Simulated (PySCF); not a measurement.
# C3H4NO2 at 2 levels of theory: results, times and hardware

C3H4NO2 (SMILES N#CCOC[O-]) has 10 atoms, and is taken here with a charge of −1 and with spin multiplicity 1. An NMR calculation at the PBE0/pcSseg-1 level (122 basis functions) needed 6.7 s in PySCF, on 1 thread of an Intel Xeon Platinum 8488C (Sapphire Rapids). Every run below took under a minute.

Neighbour distances: C–O 1.28 to 1.59 Å, C–N 1.16 Å, C–C 1.48 Å, C–H 1.11 to 1.13 Å. NMR calculation, run with PySCF 2.14.0 (with in-house routines). Settings: pcSseg-1 (122 functions); density fitting. PBE0 took 6.7 s on 1 thread of an Intel Xeon Platinum 8488C (Sapphire Rapids). Result: mean C shielding 91.0 ppm, mean H shielding 25.83 ppm, HOMO–LUMO gap 5.58 eV.

The geometry is the same as above. Single point, run with PySCF 2.14.0 (with in-house routines). Settings: ma-def2-TZVP (234 functions); density fitting. ωB97X-D3(BJ) took 11 s on 1 thread of an Intel Xeon Platinum 8488C (Sapphire Rapids). Result: energy −322.13778 hartree, HOMO–LUMO gap 7.50 eV.

Each time is the wall time of a single run on a host shared with other jobs, which makes it rough. Results belong to these settings; their convergence is not shown here.
